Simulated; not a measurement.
How long does r²SCAN take for C2H3BrLi?

C2H3BrLi has 7 atoms, and is taken here with a charge of −1 and with spin multiplicity 1. A run at the r²SCAN-D4/def2-SVPD level (117 basis functions) needed 1.8 s, on 2 threads of an Arm Neoverse V2. Every run below took under ten seconds.

Neighbour distances include: C–Br 2.01 Å, Li–Br 2.61 Å, C–C 1.31 Å, Li–C 2.08 Å. Single points, run with an electronic-structure code. Each one ran with 2 threads of an Arm Neoverse V2.

Method     Basis                      Energy (hartree)  Wall time  Notes
r²SCAN-D4  def2-SVPD (117 functions)  −2659.22532       1.8 s      no search from other starts
HF         STO-3G (36 functions)      −2628.42492       0.12 s

No ratio is drawn from the two times, since the runs differ in settings.

The r²SCAN-D4/def2-SVPD run was launched with:
    dft run input.yaml --threads 2 --pin off --max-ram 4350MiB --events-out events.jsonl --progress --plain --runs-dir runs

Times are wall-clock times, each measured once on a host shared with other jobs, which makes it rough. The program was a development build of December 2026, and later builds may differ in speed. Unless noted, its times include a search for a lower state from other starts. The results hold for the settings shown, and need not be converged.
